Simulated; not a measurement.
# The cost of calculations on MoO3F

MoO3F has 5 atoms, and is taken here as neutral and with spin multiplicity 2. A run at the PBE0-D4/def2-TZVPD level (200 basis functions) took 11 s, on 4 threads of an Arm Neoverse V2, building on an earlier run. Every run below took under a minute.

Neighbour distances: Mo–F 1.91 Å, Mo–O 1.73 Å. Single points, run with an electronic-structure code. Settings: def2-TZVPD (200 functions); unrestricted; no search from other starts; core potential; started from an earlier run. Each one ran with 4 threads of an Arm Neoverse V2.

| Method | Energy (hartree) | Wall time |
| --- | --- | --- |
| PBE-D4 | −393.72058 | 3.4 s |
| r²SCAN-D4 | −393.87992 | 18 s |
| PBE0-D4 | −393.60732 | 11 s |

No ratio to PBE-D4 is drawn for r²SCAN-D4 or PBE0-D4, because of a start from an earlier run.

The PBE0-D4 run was launched with `dft run in.yaml --threads 4 --pin off --events-out ev --progress --plain --max-ram 3916MiB`.

Each time is the wall time of a single run on a host shared with other jobs, which makes it rough. The times of the program are those of a development build of December 2026. The results hold for the settings shown, and need not be converged.
